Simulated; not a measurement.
# C7H12F4O3S at 3 levels of theory: results, times and hardware

C7H12F4O3S has 27 atoms, and is taken here with a charge of +1 and with spin multiplicity 2. A run at the PBE0-D4/def2-SVP level (274 basis functions) took 23 s, on 4 threads of an Intel Xeon at 2.6 GHz.

Neighbour distances include: S–O 1.46 to 1.62 Å, C–S 1.80 Å, C–F 1.35 to 1.37 Å, C–O 1.49 Å. Single points, run with an electronic-structure code. Settings: def2-SVP (274 functions); unrestricted; no search from other starts. Each run used 4 threads of an Intel Xeon at 2.6 GHz.

| Method | Energy (hartree) | Wall time | Notes |
| --- | --- | --- | --- |
| PBE-D4 | −1294.89140 | 12 s | started from an earlier run |
| PBE0-D4 | −1294.91824 | 23 s |  |

No ratio is drawn from the two times, since the runs differ in settings.

The starting geometry is the same as above. Geometry optimisation, computed with an electronic-structure code. Settings: def2-SVP (274 functions); unrestricted; no search from other starts. r²SCAN-D4 took 2.7 min on 4 threads of an Intel Xeon at 2.6 GHz. Result: energy −1295.54066 hartree.

The PBE0-D4 run was launched with `dft run in.yaml --threads 4 --pin off --events-out ev --progress --plain --max-ram 6963MiB`.

Each time is the wall time of a single run on a shared host, where other jobs can slow it. The program was a development build of December 2026, and later builds may differ in speed. Results belong to these settings; their convergence is not shown here.
